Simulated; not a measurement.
# The cost of calculations on AlSiHSeO

AlSiHSeO has 5 atoms, and is taken here as neutral and with spin multiplicity 3, which need not be its ground state. A run at the r²SCAN-D4/def2-SVP level (87 basis functions) needed 8.7 s, on 2 threads of an AMD EPYC 7R43 (Zen 3). Every run below took under ten seconds.

Neighbour distances: Al–Si 2.41 Å, Si–O 1.52 Å, Se–H 1.44 Å. No bond of normal length joins AlSiO and HSe, which come within 2.57 Å. Single points, computed with an electronic-structure code. Settings: unrestricted. Each run used 2 threads of an AMD EPYC 7R43 (Zen 3).

| Method | Basis | Energy (hartree) | Wall time | Notes |
| --- | --- | --- | --- | --- |
| r²SCAN-D4 | def2-SVP (87 functions) | −3008.57896 | 8.7 s | no search from other starts |
| HF | STO-3G (42 functions) | −2972.39506 | 7.2 s |  |

No ratio is drawn from the two times, since the runs differ in settings. ⟨S²⟩ of the unrestricted determinant reaches 2.59, against 2.00 for a pure spin state.

The r²SCAN-D4/def2-SVP run was launched with `dft run input.yaml --threads 2 --pin off --max-ram 4350MiB --events-out events.jsonl --progress --plain --runs-dir runs`.

Times are wall-clock times, each measured once on a host shared with other jobs, which makes it rough. The times of the program are those of a development build of December 2026. Unless noted, its times include a search for a lower state from other starts. Results belong to these settings; their convergence is not shown here.
